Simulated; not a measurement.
# Bi3Sb: results and run times by method

The system is a crystal of composition Bi3Sb. A relaxation at fixed volume at the r²SCAN-D4 level (4 atoms, 8×8×8 k mesh) took 66 s, on 4 threads of an Arm Neoverse V2. Every run below took under five minutes.

Starting cell: 4 atoms, space group R3m, edges of 8.374 Å, angles of 31.4°, 35.36 Å³ per atom. Relaxations at fixed volume, run with an electronic-structure code. Settings: an 8×8×8 k mesh; no spin polarisation. Each run used 4 threads of an Arm Neoverse V2.

| Method | Basis | Gap (eV) | Wall time |
| --- | --- | --- | --- |
| PBEsol-D3(BJ) | PAW, 420 eV | none | 34 s |
| revPBE | PAW, 420 eV | none | 33 s |
| r²SCAN-D4 | PAW, 500 eV | none | 66 s |

No ratio to PBEsol-D3(BJ) is drawn for r²SCAN-D4, since the runs differ in settings.

The r²SCAN-D4 run was launched with `dft run input.yaml --threads 4 --pin off --max-ram 8192MiB --backend cpu --events-out ev --progress --plain --runs-dir out`.

Each time is the wall time of a single run on a shared host, where other jobs can slow it. The program was a development build of December 2026, and later builds may differ in speed. The results hold for the settings shown, and need not be converged.
